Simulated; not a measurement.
# Cs2NaBiI6: results and run times by method

The system is a crystal of composition Cs2NaBiI6. A run at the r²SCAN level (10 atoms, 4×4×4 k mesh) took 23 s, on 2 threads of an Arm Neoverse V1. Every run below took under a minute.

Cell: 10 atoms, space group Fm-3m, edges of 8.746 Å, angles of 60°, 47.30 Å³ per atom. Single points with forces and stress, computed with an electronic-structure code. Settings: a 4×4×4 k mesh; no spin polarisation. Each run used 2 threads of an Arm Neoverse V1.

| Method | Basis | Gap (eV) | Pressure (GPa) | Largest force (eV/Å) | Wall time | Notes |
| --- | --- | --- | --- | --- | --- | --- |
| PBE | PAW, 420 eV | 2.14 | 0.5 | 0.040 | 15 s | also bands on a path |
| r²SCAN | PAW, 500 eV | 2.56 | 0.0 | 0.002 | 23 s |  |

No ratio is drawn from the two times, since the runs differ in settings.

The r²SCAN run was launched with `dft run input.yaml --threads 2 --pin off --max-ram 3686MiB --backend cpu --events-out ev --progress --plain --runs-dir out`.

Times are wall-clock times, each measured once on a shared host, where other jobs can slow it. The times of the program are those of a development build of December 2026. Gaps are read on the k mesh, which can miss the band edges. The results hold for the settings shown, and need not be converged.
